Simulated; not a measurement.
# As3: results and run times by method

As3 has 3 atoms, and is taken here with a charge of +1 and with spin multiplicity 1. A run at the CCSD(T)/def2-TZVPP level (144 basis functions) took 5.5 s, on 4 threads of an AMD EPYC 7R43 (Zen 3), building on an earlier run.

Neighbour distances: As–As 2.33 Å. Single points, run with an electronic-structure code. Each run used 4 threads of an AMD EPYC 7R43 (Zen 3).

| Method | Basis | Energy (hartree) | Correlation energy (hartree) | HOMO–LUMO gap (eV) | Wall time | Notes |
| --- | --- | --- | --- | --- | --- | --- |
| PBE-D4 | def2-TZVP (144 functions) | −6706.40144 | – | 2.50 | 0.85 s | no search from other starts; started from an earlier run |
| revPBE-D4 | def2-TZVP (144 functions) | −6706.87745 | – | 2.52 | 1.0 s | no search from other starts; started from an earlier run |
| r²SCAN-D4 | def2-TZVP (144 functions) | −6707.35959 | – | 2.76 | 1.9 s | no search from other starts; started from an earlier run |
| HF | 6-31G (81 functions) | −6701.26416 | – | 9.25 | 0.70 s | no search from other starts |
| B3LYP-D4 | def2-TZVP (144 functions) | −6707.51756 | – | 3.88 | 1.6 s | no search from other starts; started from an earlier run |
| PBE0-D4 | x2c-TZVPPall (144 functions) | −6781.29437 | – | – | 1.7 s |  |
| ωB97X-V | def2-TZVP (144 functions) | −6706.75250 | – | 8.44 | 3.4 s | no search from other starts; started from an earlier run |
| B2PLYP | def2-TZVP (144 functions) | −6706.28099 | – | – | 2.7 s | 27 frozen orbitals; no search from other starts; started from an earlier run |
| MP2 | def2-TZVP (144 functions) | −6703.11828 | −0.74132 | – | 1.5 s | 27 frozen orbitals; no search from other starts; started from an earlier run |
| RPA@PBE | def2-TZVP (144 functions) | −6703.39780 | −1.08147 | – | 1.6 s | 27 frozen orbitals; no search from other starts; started from an earlier run |
| CCSD(T) | def2-TZVPP (144 functions) | −6703.14573 | −0.76877 | – | 5.5 s | 27 frozen orbitals; no search from other starts; started from an earlier run |

No ratio to PBE-D4/def2-TZVP is drawn for the higher levels, because of different settings or a start from an earlier run.

The CCSD(T)/def2-TZVPP run was launched with `dft run in.yaml --threads 4 --pin off --events-out ev --progress --plain --max-ram 3916MiB`.

Each time is the wall time of a single run on a shared host, where other jobs can slow it. The times of the program are those of a development build of December 2026. Unless noted, its times include a search for a lower state from other starts. Results belong to these settings; their convergence is not shown here.
